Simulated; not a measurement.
# How long does r²SCAN take for C2N3?

The system is a crystal of composition C2N3. A run at the r²SCAN level (5 atoms, 12×12×12 k mesh) took 66 s, on 1 thread of an AMD EPYC (Zen 3).

Starting cell: 5 atoms, space group R32, edges of 4.447 Å, angles of 56.8°, 11.50 Å³ per atom. Relaxation of cell and atoms, run with an electronic-structure code. Settings: plane waves to 420 eV with PAW; a 12×12×12 k mesh; no spin polarisation. PBE took 13 min on 1 thread of an Intel Xeon at 2.5 GHz (Skylake/Cascade Lake). Result: relaxed volume 12.14 Å³/atom, no gap.

Another cell: 5 atoms, space group R32, edges of 4.620 Å, angles of 54.4°, 12.13 Å³ per atom. Single point with forces and stress, run with an electronic-structure code. Settings: plane waves to 500 eV with PAW; a 12×12×12 k mesh; no spin polarisation. r²SCAN took 66 s on 1 thread of an AMD EPYC (Zen 3). Result: no gap, pressure −3.3 GPa, largest force 0.171 eV/Å.

The r²SCAN run was launched with `dft run input.yaml --threads 1 --pin off --max-ram 2560MiB --backend cpu --events-out ev --progress --plain --runs-dir out`.

Times are wall-clock times, each measured once on a shared host, where other jobs can slow it. The program was a development build of December 2026, and later builds may differ in speed. The results hold for the settings shown, and need not be converged.
